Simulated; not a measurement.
# C3H12InP: results and run times by method

C3H12InP (SMILES C[P+](C)(C)[InH3-]) has 17 atoms, and is taken here as neutral and with spin multiplicity 3, which need not be its ground state. A run at the B3LYP5/def2-TZVPD level (318 basis functions) needed 6.7 min, on 4 threads of an Arm Neoverse V2. Every run below took under ten minutes.

Neighbour distances: In–P 2.67 Å, C–P 1.82 Å, In–H 1.74 Å, C–H 1.09 Å. Single points, computed with an electronic-structure code. Settings: unrestricted. Each run used 4 threads of an Arm Neoverse V2.
- LDA (x2c-TZVPPall, 363 functions; no search from other starts; also forces): 51 s; energy −6336.35386 hartree, dipole 6.36 D
- B3LYP5 (def2-TZVPD, 318 functions; scalar-relativistic; core potential): 6.7 min; energy −653.48801 hartree

No ratio is drawn from the two times, since the runs differ in settings.

The B3LYP5/def2-TZVPD run was launched with `dft run in.yaml --threads 4 --pin off --events-out ev --progress --plain --max-ram 11315MiB`.

Times are wall-clock times, each measured once on a host shared with other jobs, which makes it rough. The program was a development build of December 2026, and later builds may differ in speed. Unless noted, its times include a search for a lower state from other starts. The results hold for the settings shown, and need not be converged.
